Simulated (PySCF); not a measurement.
# C6H14NO: results and run times by method

C6H14NO (SMILES CC([O-])NC(C)(C)C) has 22 atoms, and is taken here with a charge of −1 and with spin multiplicity 1. An NMR calculation at the PBE0/pcSseg-1 level (206 basis functions) finished in 32 s in PySCF, on 1 thread of an Arm Neoverse V1. Every run below took under a minute.

Neighbour distances include: C–O 1.31 Å, C–N 1.46 to 1.52 Å, C–C 1.53 to 1.55 Å, N–H 1.02 Å. NMR calculation, computed with PySCF 2.14.0 (with in-house routines). Settings: pcSseg-1 (206 functions); density fitting. PBE0 took 32 s on 1 thread of an Arm Neoverse V1. Result: mean C shielding 138.8 ppm, mean H shielding 29.89 ppm, HOMO–LUMO gap 4.92 eV.

The geometry is the same as above. Single point with fields on a grid, computed with PySCF 2.14.0 (with in-house routines). Settings: ma-def2-SVP (214 functions); density fitting. ωB97X-D3(BJ) took 28 s on 1 thread of an Arm Neoverse V1. Result: energy −366.97017 hartree, HOMO–LUMO gap 6.96 eV.

Each time is the wall time of a single run on a shared host, where other jobs can slow it. The results hold for the settings shown, and need not be converged.
